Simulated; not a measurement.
# C2H8AlN: results and run times by method

C2H8AlN has 12 atoms, and is taken here with a charge of −1 and with spin multiplicity 2. A run at the PBE0-D4/def2-TZVPD level (226 basis functions) took 7.5 s, on 4 threads of an Arm Neoverse V2, building on an earlier run. Every run below took under a minute.

Neighbour distances: Al–N 1.79 Å, Al–C 1.97 Å, N–H 1.02 Å, C–H 1.11 Å. Single points, run with an electronic-structure code. Settings: def2-TZVPD (226 functions); unrestricted; no search from other starts; started from an earlier run. Hardware for each run: 4 threads of an Arm Neoverse V2.
- PBE-D4: 5.5 s; energy −377.99232 hartree
- r²SCAN-D4: 11 s; energy −378.19595 hartree
- PBE0-D4: 7.5 s; energy −378.02927 hartree

No ratio to PBE-D4 is drawn for r²SCAN-D4 or PBE0-D4, because of a start from an earlier run. The highest filled level lies above zero in at least one run, where the extra charge is then held only by the finite basis.

The PBE0-D4 run was launched with `dft run in.yaml --threads 4 --pin off --events-out ev --progress --plain --max-ram 3916MiB`.

Times are wall-clock times, each measured once on a shared host, where other jobs can slow it. The program was a development build of December 2026, and later builds may differ in speed. The results hold for the settings shown, and need not be converged.
